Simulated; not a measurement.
# The cost of calculations on Ga4P3N

The system is a crystal of composition Ga4P3N. A run at the HSE06 level (8 atoms, 4×4×4 k mesh) took 3.0 min, on 4 threads of an Arm Neoverse V2. Every run below took under five minutes.

Cell: 8 atoms, space group R3m, edges of 12.279 Å, angles of 17.4°, 17.98 Å³ per atom. Single points with forces, stress and bands on a path, run with an electronic-structure code. Settings: no spin polarisation. Hardware for each run: 4 threads of an Arm Neoverse V2.
- PBE (plane waves to 420 eV with PAW; 8×8×8 mesh): 19 s; no gap, pressure 3.0 GPa, largest force 0.154 eV/Å
- r²SCAN (plane waves to 500 eV with PAW; 8×8×8 mesh; also fields on a grid): 27 s; no gap, pressure 0.0 GPa, largest force 0.005 eV/Å
- HSE06 (plane waves to 420 eV with PAW; 4×4×4 mesh; also fields on a grid): 3.0 min; gap 0.17 eV, pressure 0.8 GPa, largest force 0.057 eV/Å

No ratio to PBE is drawn for r²SCAN or HSE06, since the runs differ in settings.

Starting cell: 8 atoms, space group R3m, edges of 12.407 Å, angles of 17.4°, 18.56 Å³ per atom. Relaxation of cell and atoms, computed with an electronic-structure code. Settings: plane waves to 500 eV with PAW; an 8×8×8 k mesh; no spin polarisation. r²SCAN took 73 s on 4 threads of an Arm Neoverse V2. Result: relaxed volume 17.98 Å³/atom, no gap.

The HSE06 run was launched with `dft run input.yaml --threads 4 --pin off --max-ram 6451MiB --backend cpu --events-out ev --progress --plain --runs-dir out`.

Each time is the wall time of a single run on a host shared with other jobs, which makes it rough. The program was a development build of December 2026, and later builds may differ in speed. Gaps are read on the k mesh, which can miss the band edges. The results hold for the settings shown, and need not be converged.
